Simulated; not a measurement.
# C2H5AlZn at 2 levels of theory: results, times and hardware

C2H5AlZn has 9 atoms, and is taken here as neutral and with spin multiplicity 1. A run at the r²SCAN-D4/def2-SVP level (102 basis functions) finished in 3.6 s, on 1 thread of an Arm Neoverse V1. Every run below took under ten seconds.

Neighbour distances include: Zn–Al 2.66 Å, Zn–C 2.06 Å, Al–C 2.10 Å, C–C 1.30 Å. Single points, computed with an electronic-structure code. Each run used 1 thread of an Arm Neoverse V1.

| Method | Basis | Energy (hartree) | Wall time | Notes |
| --- | --- | --- | --- | --- |
| r²SCAN-D4 | def2-SVP (102 functions) | −2100.44316 | 3.6 s | no search from other starts |
| HF | STO-3G (42 functions) | −2073.86868 | 1.2 s |  |

No ratio is drawn from the two times, since the runs differ in settings.

The r²SCAN-D4/def2-SVP run was launched with `dft run input.yaml --threads 1 --pin off --max-ram 2610MiB --events-out events.jsonl --progress --plain --runs-dir runs`.

Times are wall-clock times, each measured once on a host shared with other jobs, which makes it rough. The program was a development build of December 2026, and later builds may differ in speed. Unless noted, its times include a search for a lower state from other starts. The results hold for the settings shown, and need not be converged.
